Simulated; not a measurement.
What r²SCAN and CCSD(T) cost for CH4AlIn

CH4AlIn (SMILES [CH3][AlH][In]) has 7 atoms, and is taken here as neutral and with spin multiplicity 1. A run at the CCSD(T)/def2-TZVP level (142 basis functions) took 42 s, on 1 thread of an Arm Neoverse V2. Every run below took under a minute.

Neighbour distances: In–Al 2.97 Å, Al–C 1.99 Å, Al–H 1.62 Å, C–H 1.10 to 1.11 Å. Single points, run with an electronic-structure code. Settings: core potential. Hardware for each run: 1 thread of an Arm Neoverse V2.

Method   Basis                       Energy (hartree)  Correlation energy (hartree)  HOMO–LUMO gap (eV)  Dipole (D)  Wall time  Notes
PBE0     def2-TZVPD (172 functions)  −472.91778        –                             2.41                1.65        8.4 s      also forces
CCSD(T)  def2-TZVP (142 functions)   −471.89322        −0.55572                      –                   –           42 s       10 frozen orbitals

No ratio is drawn from the two times, since the runs differ in settings.

Another geometry was used too. Neighbour distances: In–Al 2.83 Å, Al–C 2.05 Å, Al–H 1.59 Å, C–H 1.10 to 1.11 Å. Single point, computed with an electronic-structure code. Settings: def2-SVP (78 functions); no search from other starts; core potential. r²SCAN-D4 took 2.7 s on 1 thread of an Arm Neoverse V2. Result: energy −472.95433 hartree.

The CCSD(T)/def2-TZVP run was launched with:
    dft run input.yaml --threads 1 --pin off --max-ram 2610MiB --events-out events.jsonl --progress --plain --runs-dir runs

Each time is the wall time of a single run on a shared host, where other jobs can slow it. The times of the program are those of a development build of December 2026. Unless noted, its times include a search for a lower state from other starts. The results hold for the settings shown, and need not be converged.
